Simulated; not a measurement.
# Ge48H17Br: results and run times by method

The system is a slab of composition Ge48H17Br. A run at the HSE06-D3(BJ) level (66 atoms, 1×1×1 k mesh) took 11 s, on one NVIDIA H100 GPU and 4 threads of an AMD EPYC 7R13 (Zen 3). Every run below took under a minute.

Cell: 66 atoms, edges of 11.316, 11.316 and 23.742 Å, angles of 90°. Single points, computed with an electronic-structure code. Settings: a 1×1×1 k mesh; no spin polarisation. Hardware for each run: one NVIDIA H100 GPU and 4 threads of an AMD EPYC 7R13 (Zen 3).
- PBE (plane waves to 420 eV with PAW; also forces): 2.1 s; gap 0.54 eV, largest force 0.258 eV/Å
- PBEsol (plane waves to 420 eV with PAW; also forces): 2.8 s; gap 0.52 eV, largest force 0.289 eV/Å
- r²SCAN (plane waves to 500 eV with PAW; also forces): 4.5 s; gap 0.70 eV, largest force 0.351 eV/Å
- HSE06-D3(BJ) (plane waves to 420 eV with PAW): 11 s; gap 1.06 eV

No ratio to PBE is drawn for r²SCAN or HSE06-D3(BJ), since the runs differ in settings. From PBE to HSE06-D3(BJ) the gap goes from 0.54 to 1.06 eV.

Each time is the wall time of a single run on a shared host, where other jobs can slow it. Other jobs may have used the GPU too. The times of the program are those of a development build of December 2026. Gaps lie between the cell's highest filled and lowest empty level on the k mesh. The results hold for the settings shown, and need not be converged.
